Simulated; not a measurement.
# C2H2ClSi at 6 levels of theory: results, times and hardware

C2H2ClSi has 6 atoms, and is taken here with a charge of +1 and with spin multiplicity 1. A run at the CCSD(T)/def2-TZVPP level (174 basis functions) took 37 s, on 2 threads of an Arm Neoverse V2.

Neighbour distances: C–Cl 1.54 Å, Si–C 1.74 Å, C–H 1.09 Å. No bond of normal length joins CH2Si and CCl, which come within 2.65 Å. Single points, run with an electronic-structure code. Settings: def2-TZVPP (174 functions). Each run used 2 threads of an Arm Neoverse V2.
- PBE-D4: 3.0 s; energy −826.18806 hartree
- r²SCAN-D4: 5.5 s; energy −826.50186 hartree
- B3LYP-D4: 2.9 s; energy −826.65479 hartree
- PBE0-D4: 3.1 s; energy −826.23422 hartree, HOMO–LUMO gap 2.64 eV
- ωB97M-V: 8.5 s; energy −826.53284 hartree
- CCSD(T) (12 frozen orbitals): 37 s; energy −825.49957 hartree, correlation energy −0.66205 hartree

At the same numerical settings on the same kind of machine, r²SCAN-D4 took about 1.9 times as long as PBE-D4, ωB97M-V about 2.9 times and CCSD(T) about 12 times.

The CCSD(T) run was launched with `dft run in.yaml --threads 2 --pin off --events-out ev --progress --plain --max-ram 4352MiB`.

Each time is the wall time of a single run on a shared host, where other jobs can slow it. The program was a development build of December 2026, and later builds may differ in speed. Unless noted, its times include a search for a lower state from other starts. Results belong to these settings; their convergence is not shown here.
